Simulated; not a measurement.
# Ru16CH3: results and run times by method

The system is a slab of composition Ru16CH3. A run at the r²SCAN level (20 atoms, 6×6×1 k mesh) took 39 s, on 4 threads of an Intel Xeon 6975P-C (Granite Rapids). Every run below took under a minute.

Cell: 20 atoms, edges of 5.400, 5.400 and 22.915 Å, angles of 90°, 90° and 60°. Single points with forces, computed with an electronic-structure code. Settings: a 6×6×1 k mesh; no spin polarisation.

| Method | Basis | Gap (eV) | Largest force (eV/Å) | Wall time | Hardware |
| --- | --- | --- | --- | --- | --- |
| PBE | PAW, 420 eV | none | 0.738 | 6.0 s | 1 × NVIDIA H100 + 2 threads, AMD EPYC 7R13 (Zen 3) |
| RPBE | PAW, 420 eV | none | 0.743 | 5.5 s | 1 × NVIDIA H100 + 2 threads, AMD EPYC 7R13 (Zen 3) |
| r²SCAN | PAW, 500 eV | none | 0.780 | 39 s | 4 threads, Intel Xeon 6975P-C (Granite Rapids) |
| r²SCAN | PAW, 500 eV | none | 0.780 | 9.2 s | 1 × NVIDIA H100 + 2 threads, AMD EPYC 7R13 (Zen 3) |

No ratio to PBE is drawn for r²SCAN (CPU) or r²SCAN (GPU), since the runs differ in hardware or settings. The forces show that the atoms are well away from equilibrium.

The r²SCAN (CPU) run was launched with `dft run input.yaml --threads 4 --pin off --max-ram 8192MiB --backend cpu --events-out ev --progress --plain --runs-dir out`.

Times are wall-clock times, each measured once on a shared host, where other jobs can slow it. Other jobs may have used the GPU too. The times of the program are those of a development build of December 2026. Results belong to these settings; their convergence is not shown here.
